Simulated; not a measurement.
# Timings for GaAlBSiH4: HF and r²SCAN

GaAlBSiH4 has 8 atoms, and is taken here with a charge of +1 and with spin multiplicity 1. A run at the r²SCAN-D4/def2-SVP level (102 basis functions) took 1.9 s, on 2 threads of an Intel Xeon Platinum 8259CL (Cascade Lake). Every run below took under ten seconds.

Neighbour distances include: B–Si 1.90 Å, Al–B 2.01 Å, Si–H 1.47 Å, Al–H 1.82 Å. No bond of normal length joins AlBSiH4 and Ga, which come within 2.36 Å. Single points, computed with an electronic-structure code. Each one ran with 2 threads of an Intel Xeon Platinum 8259CL (Cascade Lake).
- r²SCAN-D4 (def2-SVP, 102 functions; no search from other starts): 1.9 s; energy −2483.13198 hartree, HOMO–LUMO gap 0.40 eV
- HF (STO-3G, 45 functions): 2.0 s; energy −2451.74222 hartree

No cost ratio is given, since the runs differ in settings.

The r²SCAN-D4/def2-SVP run was launched with `dft run input.yaml --threads 2 --pin off --max-ram 4350MiB --events-out events.jsonl --progress --plain --runs-dir runs`.

Times are wall-clock times, each measured once on a shared host, where other jobs can slow it. The times of the program are those of a development build of December 2026. Unless noted, its times include a search for a lower state from other starts. Results belong to these settings; their convergence is not shown here.
